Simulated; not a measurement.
# Sr2Bi3: results and run times by method

The system is a crystal of composition Sr2Bi3. A relaxation of cell and atoms at the r²SCAN level (20 atoms, 2×6×6 k mesh) took 11 min, on 4 threads of an Arm Neoverse V1.

Starting cell: 20 atoms, space group Pnna, edges of 15.680, 6.869 and 6.661 Å, angles of 90°, 35.87 Å³ per atom. Relaxations of cell and atoms, run with an electronic-structure code. Settings: no spin polarisation.
- PBE (plane waves to 420 eV with PAW; 4×6×6 mesh): 18 min on 4 threads of an AMD EPYC 7R43 (Zen 3); relaxed volume 36.21 Å³/atom, no gap
- r²SCAN (plane waves to 500 eV with PAW; 2×6×6 mesh): 11 min on 4 threads of an Arm Neoverse V1; relaxed volume 35.75 Å³/atom, no gap

No cost ratio is given, since the runs differ in hardware and settings.

The r²SCAN run was launched with `dft run input.yaml --threads 4 --pin off --max-ram 8192MiB --backend cpu --events-out ev --progress --plain --runs-dir out`.

Each time is the wall time of a single run on a host shared with other jobs, which makes it rough. The program was a development build of December 2026, and later builds may differ in speed. Results belong to these settings; their convergence is not shown here.
